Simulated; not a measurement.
# The cost of calculations on Ga2BiAs

The system is a crystal of composition Ga2BiAs. A run at the HSE06 level (16 atoms, 4×4×4 k mesh) needed 46 min, on 8 threads of an Intel Xeon Platinum 8259CL (Cascade Lake).

Cell: 16 atoms, space group Cm, edges of 7.314, 7.369 and 8.452 Å, angles of 90°, 106.8° and 99.5°, 26.85 Å³ per atom. Single points with forces, stress and bands on a path, computed with an electronic-structure code. Settings: plane waves to 420 eV with PAW; no spin polarisation.

| Method | k mesh | Gap (eV) | Pressure (GPa) | Largest force (eV/Å) | Wall time | Hardware | Notes |
| --- | --- | --- | --- | --- | --- | --- | --- |
| PBEsol | 6×6×6 | none | 0.0 | 0.002 | 14 min | 4 threads, Intel Xeon Platinum 8375C (Ice Lake) | also DOS and fields on a grid |
| HSE06 | 4×4×4 | 0.13 | 0.6 | 0.086 | 46 min | 8 threads, Intel Xeon Platinum 8259CL (Cascade Lake) |  |

No cost ratio is given, since the runs differ in hardware and settings.

The HSE06 run was launched with `dft run input.yaml --threads 8 --pin off --max-ram 20480MiB --backend cpu --events-out ev --progress --plain --runs-dir out`.

Times are wall-clock times, each measured once on a host shared with other jobs, which makes it rough. The program was a development build of December 2026, and later builds may differ in speed. Gaps are read on the k mesh, which can miss the band edges. Results belong to these settings; their convergence is not shown here.
